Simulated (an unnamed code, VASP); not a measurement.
# Timings for Si: PBE, HSE06 and more

The system is a crystal of composition Si. A run at the HSE06 level (6 atoms, 3×3×3 k mesh) needed 3.2 min in VASP, with 1 MPI rank on an Intel Xeon Platinum 8488C (Sapphire Rapids).

Cell: 6 atoms, space group Im-3m, edges of 5.778 Å, angles of 109.5°, 24.75 Å³ per atom. Single points, run with VASP 6.6.1. Settings: no spin polarisation.

| Method | Basis | k mesh | Gap (eV) | Pressure (GPa) | Wall time | Hardware | Notes |
| --- | --- | --- | --- | --- | --- | --- | --- |
| LDA | PAW (Si), 520 eV | 5×5×5 | 0.23 | −0.7 | 44 s | 1 MPI rank, AMD EPYC 7R43 (Zen 3) |  |
| PBE | PAW (Si), 520 eV | 5×5×5 | 0.33 | 1.9 | 21 s | 1 MPI rank, Intel Xeon 6975P-C (Granite Rapids) | also fields on a grid |
| r²SCAN | PAW (Si), 520 eV | 5×5×5 | 0.48 | 0.7 | 3.3 min | 1 MPI rank, AMD EPYC 7R43 (Zen 3) |  |
| HSE06 | PAW (Si), 400 eV | 3×3×3 | 1.01 | 0.6 | 3.2 min | 1 MPI rank, Intel Xeon Platinum 8488C (Sapphire Rapids) |  |

At the same numerical settings on the same kind of machine, r²SCAN took about 4.6 times as long as LDA. No ratio to LDA is drawn for HSE06, since the runs differ in hardware and settings. From PBE to r²SCAN the gap goes from 0.33 to 0.48 eV. The times of r²SCAN and HSE06 include a first step with PBE, which took 42 s and 6.6 s.

Starting cell: 1 atom, space group Fm-3m, edges of 2.769 Å, angles of 60°, 15.02 Å³ per atom. Relaxations of cell and atoms, computed with the unnamed code. Settings: a 14×14×14 k mesh; no spin polarisation.

| Method | Basis | Relaxed volume (Å³/atom) | Gap (eV) | Hardware |
| --- | --- | --- | --- | --- |
| BLYP | PAW (another set), 420 eV | 16.60 | none | 2 threads, Intel Xeon Platinum 8259CL (Cascade Lake) |
| r²SCAN | PAW (another set), 500 eV | 13.73 | none | 1 thread, Intel Xeon Platinum 8259CL (Cascade Lake) |

Each step of the HSE06 run was launched with `mpirun -np 1 vasp_std > vasp.out`.

Each time is the wall time of a single run on a shared host, where other jobs can slow it. The unnamed code was a development build of December 2026. Gaps are read on the k mesh, which can miss the band edges. Results belong to these settings; their convergence is not shown here.
